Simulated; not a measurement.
# LiSiH2 at 6 levels of theory: results, times and hardware

LiSiH2 has 4 atoms, and is taken here with a charge of +1 and with spin multiplicity 1. A run at the CCSD(T)/def2-TZVPP level (89 basis functions) needed 1.5 s, on 2 threads of an Arm Neoverse V1. Every run below took under ten seconds.

Neighbour distances: Li–Si 2.74 Å, H–H 0.75 Å. No bond of normal length joins LiSi and H2, which come within 2.05 Å. Single points, computed with an electronic-structure code. Settings: def2-TZVPP (89 functions). Hardware for each run: 2 threads of an Arm Neoverse V1.

| Method | Energy (hartree) | Correlation energy (hartree) | HOMO–LUMO gap (eV) | Wall time | Notes |
| --- | --- | --- | --- | --- | --- |
| PBE-D4 | −297.66762 | – | – | 0.55 s |  |
| r²SCAN-D4 | −297.79941 | – | – | 1.2 s |  |
| B3LYP-D4 | −297.88477 | – | – | 0.76 s |  |
| PBE0-D4 | −297.69945 | – | 2.06 | 0.70 s |  |
| ωB97M-V | −297.81795 | – | – | 3.2 s |  |
| CCSD(T) | −297.39302 | −0.17241 | – | 1.5 s | 5 frozen orbitals |

On like hardware and at like settings, ωB97M-V took about 2.6 times as long as r²SCAN-D4, and CCSD(T) about 1.2 times. No ratio to r²SCAN-D4 is drawn for B3LYP-D4 or PBE0-D4, because of a very short run.

The CCSD(T) run was launched with `dft run in.yaml --threads 2 --pin off --events-out ev --progress --plain --max-ram 4352MiB`.

Times are wall-clock times, each measured once on a shared host, where other jobs can slow it. The times of the program are those of a development build of December 2026. Unless noted, its times include a search for a lower state from other starts. The results hold for the settings shown, and need not be converged.
